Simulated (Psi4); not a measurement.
# CHF2O: results and run times by method

CHF2O (SMILES O[C](F)F) has 5 atoms, and is taken here as neutral and with spin multiplicity 2. A run at the CCSD/6-311+G** level (94 basis functions) needed 80 s in Psi4, on 1 thread of an Intel Xeon Platinum 8488C (Sapphire Rapids). Every run below took under five minutes.

Neighbour distances: C–F 1.34 to 1.35 Å, C–O 1.32 Å, O–H 0.97 Å. Single points, run with Psi4 1.11. Settings: unrestricted.
- BOP (6-31G**, 65 functions; Cartesian functions): 3.9 s on 1 thread of an AMD EPYC 9R45 (Zen 5); energy −313.47405 hartree, dipole 1.92 D
- HF (3-21G, 38 functions): 1.5 s on 1 thread of an Intel Xeon Platinum 8488C (Sapphire Rapids); energy −310.43453 hartree, dipole 2.23 D
- B3LYP (6-31G*, 62 functions; Cartesian functions; also forces): 13 s on 1 thread of an Intel Xeon Platinum 8488C (Sapphire Rapids); energy −313.53194 hartree, dipole 1.98 D
- PBE0 (6-31G**, 61 functions): 11 s on 1 thread of an Intel Xeon Platinum 8488C (Sapphire Rapids); energy −313.23159 hartree, dipole 2.02 D
- CCSD (6-311+G**, 94 functions; 4 frozen orbitals): 80 s on 1 thread of an Intel Xeon Platinum 8488C (Sapphire Rapids); energy −312.96689 hartree, correlation energy −0.73594 hartree

No ratio to BOP/6-31G** is drawn for B3LYP/6-31G*, PBE0/6-31G** or CCSD/6-311+G**, since the runs differ in hardware and settings.

The CCSD/6-311+G** run was launched with `python run.py`.

Each time is the wall time of a single run on a host shared with other jobs, which makes it rough. The results hold for the settings shown, and need not be converged.
